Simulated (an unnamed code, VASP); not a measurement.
# How long does r²SCAN take for HfHgBr6?

The system is a crystal of composition HfHgBr6. A relaxation of cell and atoms at the r²SCAN+rVV10 level (8 atoms, 6×4×4 k mesh) finished in 4.1 min in the unnamed code, on 4 threads of an Arm Neoverse V2.

Starting cell: 8 atoms, space group Amm2, edges of 3.678, 8.392 and 8.392 Å, angles of 66.2°, 90° and 90°, 29.64 Å³ per atom. Relaxation of cell and atoms, computed with the unnamed code. Further output: fields on a grid. Settings: plane waves to 500 eV with PAW; a 6×4×4 k mesh; no spin polarisation. r²SCAN+rVV10 took 4.1 min on 4 threads of an Arm Neoverse V2. Result: relaxed volume 28.06 Å³/atom, gap 1.11 eV.

The cell is the same as at the start above. Single point with forces and stress, run with VASP 6.6.1. Settings: plane waves to 500 eV with PAW (Br, Hf_pv, Hg); a 4×4×4 k mesh; no spin polarisation; PBEsol. Result: gap 0.94 eV, pressure −0.1 GPa, largest force 0.058 eV/Å.

The r²SCAN+rVV10 run was launched with `dft run input.yaml --threads 4 --pin off --max-ram 4608MiB --backend cpu --events-out ev --progress --plain --runs-dir out`.

Times are wall-clock times, each measured once on a shared host, where other jobs can slow it. The unnamed code was a development build of December 2026, and later builds may differ in speed. Gaps are read on the k mesh, which can miss the band edges. The results hold for the settings shown, and need not be converged.
